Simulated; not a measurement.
# The cost of calculations on BaCu2S2

The system is a crystal of composition BaCu2S2. A run at the PBE0 level (20 atoms, 2×2×6 k mesh) finished in 7.3 min, on 6 threads of an Intel Xeon Platinum 8259CL (Cascade Lake).

Starting cell: 20 atoms, space group Pnma, edges of 9.308, 4.061 and 10.408 Å, angles of 90°, 19.67 Å³ per atom. Relaxations of cell and atoms, computed with an electronic-structure code. Settings: no spin polarisation.
- PBE (plane waves to 420 eV with PAW; 4×6×4 mesh): 65 s on 4 threads of an AMD EPYC 9R45 (Zen 5); relaxed volume 19.55 Å³/atom, gap 0.90 eV
- r²SCAN (plane waves to 500 eV with PAW (an earlier set); 4×6×2 mesh): 1.8 min on 6 threads of an Intel Xeon 6975P-C (Granite Rapids); relaxed volume 19.26 Å³/atom, gap 1.36 eV

No cost ratio is given, since the runs differ in hardware and settings.

Another cell: 20 atoms, space group Pnma, edges of 9.238, 10.357 and 4.026 Å, angles of 90°, 19.26 Å³ per atom. Single point with forces, stress, DOS, Bader charges, populations and fields on a grid, run with an electronic-structure code. Settings: plane waves to 420 eV with PAW (an earlier set); a 2×2×6 k mesh; no spin polarisation. PBE0 took 7.3 min on 6 threads of an Intel Xeon Platinum 8259CL (Cascade Lake). Result: gap 2.77 eV, pressure 1.0 GPa, largest force 0.119 eV/Å.

The PBE0 run was launched with `dft run input.yaml --threads 6 --pin off --max-ram 14336MiB --backend cpu --events-out ev --progress --plain --runs-dir out`.

Each time is the wall time of a single run on a shared host, where other jobs can slow it. The program was a development build of December 2026, and later builds may differ in speed. Gaps are read on the k mesh, which can miss the band edges. Results belong to these settings; their convergence is not shown here.
